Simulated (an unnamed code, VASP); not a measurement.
# The cost of calculations on K8Zn8F23

The system is a supercell of composition K8Zn8F23 with a charge of +1 per cell. A run at the HSE06 level (39 atoms, 1×1×1 shifted k mesh) finished in 6.6 s in the unnamed code, on one NVIDIA GB200 GPU and 8 threads of an Arm Neoverse V2.

Cell: 39 atoms, edges of 8.105 Å, angles of 90°, 13.65 Å³ per atom. Single point with forces, populations and analysis of states, computed with the unnamed code. Settings: plane waves to 420 eV with PAW; a 1×1×1 shifted k mesh; no spin polarisation; symmetry off. HSE06 took 6.6 s on one NVIDIA GB200 GPU and 8 threads of an Arm Neoverse V2. Result: gap 6.79 eV, largest force 0.028 eV/Å.

Cell: 39 atoms, edges of 8.105 Å, angles of 90°, 13.65 Å³ per atom. Its atoms' positions may differ from those above. Single point with forces, stress and populations, computed with VASP 6.6.1. Settings: plane waves to 520 eV with PAW (F, K_sv, Zn); a 1×1×1 shifted k mesh; spin-polarised; symmetry off; PBEsol. Result: largest force 0.045 eV/Å.

The HSE06 run was launched with `dft run in.yaml --threads 8 --pin off --max-ram 118750MiB --runs-dir r --events-out ev --progress --plain --backend cuda --devices 0, --max-vram 170GiB`.

Each time is the wall time of a single run on a host shared with other jobs, which makes it rough. Other jobs may have used the GPU too. The times of the unnamed code are those of a development build of December 2026. Gaps lie between the cell's highest filled and lowest empty level on the k mesh. The 1×1×1 mesh is coarse, and a denser one would cost more. Results belong to these settings; their convergence is not shown here.
